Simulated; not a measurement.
# CH3BClLi at 3 levels of theory: results, times and hardware

CH3BClLi has 7 atoms, and is taken here as neutral and with spin multiplicity 1. A run at the CCSD(T)/def2-TZVPP level (165 basis functions) took 33 s, on 2 threads of an Arm Neoverse V1. Every run below took under a minute.

Neighbour distances include: C–Cl 1.85 Å, Li–Cl 2.22 Å, B–C 1.46 Å, Li–C 2.13 Å. Single points, run with an electronic-structure code. Each run used 2 threads of an Arm Neoverse V1.
- PBE0 (def2-TZVPD, 164 functions; also forces): 4.5 s; energy −532.26646 hartree, HOMO–LUMO gap 5.06 eV, dipole 4.44 D
- CCSD(T) (def2-TZVPP, 165 functions; 7 frozen orbitals): 33 s; energy −531.85981 hartree, correlation energy −0.58226 hartree

No cost ratio is given, since the runs differ in settings.

Another geometry was used too. Neighbour distances include: C–Cl 1.79 Å, Li–Cl 2.18 Å, B–C 1.43 Å, Li–C 2.29 Å. Single point, run with an electronic-structure code. Settings: def2-SVP (70 functions); no search from other starts. r²SCAN-D4 took 1.4 s on 2 threads of an Arm Neoverse V1. Result: energy −532.20364 hartree.

The CCSD(T)/def2-TZVPP run was launched with `dft run input.yaml --threads 2 --pin off --max-ram 4350MiB --events-out events.jsonl --progress --plain --runs-dir runs`.

Each time is the wall time of a single run on a shared host, where other jobs can slow it. The program was a development build of December 2026, and later builds may differ in speed. Unless noted, its times include a search for a lower state from other starts. Results belong to these settings; their convergence is not shown here.
